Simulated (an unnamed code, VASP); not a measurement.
# The cost of calculations on Fe2As

The system is a crystal of composition Fe2As. A run at the r²SCAN level (6 atoms, 8×8×8 k mesh) needed 7.8 min in VASP, with 1 MPI rank on an Intel Xeon.

Starting cell: 6 atoms, space group Fd-3m, edges of 5.100 Å, angles of 60°, 15.64 Å³ per atom. Relaxation of cell and atoms, computed with the unnamed code. Further output: populations. Settings: plane waves to 420 eV with PAW; a 4×4×4 k mesh; spin-polarised; PBE. Result: relaxed volume 51.83 Å³/atom, no gap, net moment 14.00 μB.

Another cell: 6 atoms, space group Fd-3m, edges of 5.042 Å, angles of 60°, 15.11 Å³ per atom. Single point, computed with VASP 6.6.1. Settings: plane waves to 660 eV with PAW (As, Fe); an 8×8×8 k mesh; no spin polarisation. r²SCAN took 7.8 min with 1 MPI rank on an Intel Xeon. Result: no gap, pressure −25.6 GPa.

The time of r²SCAN includes a first step with PBE, which took 2.2 min.

Each step of the r²SCAN run was launched with `mpirun -np 1 vasp_std > vasp.out`.

Times are wall-clock times, each measured once on a shared host, where other jobs can slow it. The results hold for the settings shown, and need not be converged.
